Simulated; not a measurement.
# How long does HSE06 take for In6Ga2As2P6?

The system is an interface cell of composition In6Ga2As2P6. A run at the HSE06 level (16 atoms, 4×4×1 k mesh) needed 2.3 min, on 7 threads of an Arm Neoverse V2. Every run below took under five minutes.

Cell: 16 atoms, edges of 4.002, 4.002 and 23.982 Å, angles of 90°. Single point with forces, populations and analysis of states, computed with an electronic-structure code. Settings: plane waves to 420 eV with PAW; a 4×4×1 k mesh; no spin polarisation. HSE06 took 2.3 min on 7 threads of an Arm Neoverse V2. Result: gap 1.35 eV, largest force 0.029 eV/Å.

Another structure of this composition, at the start: 16 atoms, edges of 4.002, 4.002 and 23.785 Å, angles of 90°. Relaxation of the atoms and part of the cell, computed with an electronic-structure code. Further output: populations. Settings: plane waves to 420 eV with PAW; a 6×6×1 k mesh; no spin polarisation. PBEsol took 57 s on 7 threads of an Arm Neoverse V2. Result: gap 0.44 eV.

The HSE06 run was launched with `dft run in.yaml --threads 7 --pin off --max-ram 13300MiB --runs-dir r --events-out ev --progress --plain`.

Times are wall-clock times, each measured once on a shared host, where other jobs can slow it. The times of the program are those of a development build of December 2026. Gaps lie between the cell's highest filled and lowest empty level on the k mesh. Results belong to these settings; their convergence is not shown here.
